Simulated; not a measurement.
How long does CCSD(T) take for GaSiH7O4?

GaSiH7O4 (SMILES [OH][Ga-]([OH])([OH])[OH+][SiH3]) has 13 atoms, and is taken here as neutral and with spin multiplicity 1. A run at the CCSD(T)/def2-SVP level (141 basis functions) needed 33 s, on 4 threads of an Arm Neoverse V1. Every run below took under a minute.

Neighbour distances: Ga–O 1.79 to 2.09 Å, Si–O 1.69 Å, Si–H 1.47 to 1.48 Å, O–H 0.96 to 0.97 Å. Single points, computed with an electronic-structure code. Each run used 4 threads of an Arm Neoverse V1.

Method      Basis                       Energy (hartree)  Correlation energy (hartree)  HOMO–LUMO gap (eV)  Dipole (D)  Wall time  Notes
LDA         def2-TZVPP (312 functions)  −2513.37855       –                             4.96                –           2.9 s
revPBE-D4   def2-TZVPP (312 functions)  −2519.46645       –                             5.02                –           4.5 s
B97M-V      def2-TZVPP (312 functions)  −2519.21215       –                             5.57                –           16 s
r²SCAN-D4   def2-TZVPP (312 functions)  −2519.57492       –                             5.78                2.07        9.5 s      also forces
HSE06-D4    def2-TZVPP (312 functions)  −2519.03780       –                             6.79                –           10 s
PBE0-D4     def2-TZVPP (312 functions)  −2519.05914       –                             7.58                –           7.5 s
r²SCANh-D4  def2-TZVPP (312 functions)  −2519.54356       –                             6.71                –           12 s
PBE-QIDH    def2-TZVPP (312 functions)  −2518.60292       –                             –                   –           14 s       18 frozen orbitals
MP2         def2-TZVPP (312 functions)  −2517.35752       −1.33855                      –                   –           10 s       18 frozen orbitals
RPA@PBE     def2-TZVPP (312 functions)  −2517.99861       −2.08047                      –                   –           12 s       18 frozen orbitals
CCSD(T)     def2-SVP (141 functions)    −2516.40952       −1.13340                      –                   –           33 s       18 frozen orbitals

On like hardware and at like settings, PBE-QIDH/def2-TZVPP took about 4.6 times as long as LDA/def2-TZVPP, MP2/def2-TZVPP about 3.4 times and RPA@PBE/def2-TZVPP about 4.1 times. No ratio to LDA/def2-TZVPP is drawn for r²SCAN-D4/def2-TZVPP or CCSD(T)/def2-SVP, since the runs differ in settings.

The CCSD(T)/def2-SVP run was launched with:
    dft run in.yaml --threads 4 --pin off --events-out ev --progress --plain --max-ram 11315MiB

Times are wall-clock times, each measured once on a shared host, where other jobs can slow it. The times of the program are those of a development build of December 2026. Unless noted, its times include a search for a lower state from other starts. The results hold for the settings shown, and need not be converged.
